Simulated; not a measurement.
# The cost of calculations on Hf8TiO16

The system is a supercell of composition Hf8TiO16 with a charge of +2 per cell. A run at the HSE06 level (25 atoms, 1×1×1 shifted k mesh) took 20 s, on one NVIDIA H100 GPU and 2 threads of an AMD EPYC 7R13 (Zen 3), building on an earlier run. Every run below took under a minute.

Cell: 25 atoms, edges of 7.471, 6.784 and 7.336 Å, angles of 63.8°, 65.7° and 61.7°, 11.36 Å³ per atom. Single points with forces, computed with an electronic-structure code. Settings: a 1×1×1 shifted k mesh; no spin polarisation. Each one ran with one NVIDIA H100 GPU and 2 threads of an AMD EPYC 7R13 (Zen 3).

| Method | Basis | Gap (eV) | Largest force (eV/Å) | Wall time | Notes |
| --- | --- | --- | --- | --- | --- |
| PBE | PAW (an earlier set), 550 eV | 1.26 | 0.015 | 5.6 s |  |
| r²SCAN | PAW (an earlier set), 500 eV | 1.59 | 0.263 | 12 s |  |
| HSE06 | PAW (an earlier set), 420 eV | 2.77 | 0.492 | 20 s | started from an earlier run; also populations and analysis of states |

No ratio to PBE is drawn for r²SCAN or HSE06, since the runs differ in settings. At one k point in this cell, the results of HSE06 may be off.

Each time is the wall time of a single run on a shared host, where other jobs can slow it. Other jobs may have used the GPU too. The times of the program are those of a development build of December 2026. Gaps lie between the cell's highest filled and lowest empty level on the k mesh. The 1×1×1 mesh is coarse, and a denser one would cost more. The results hold for the settings shown, and need not be converged.
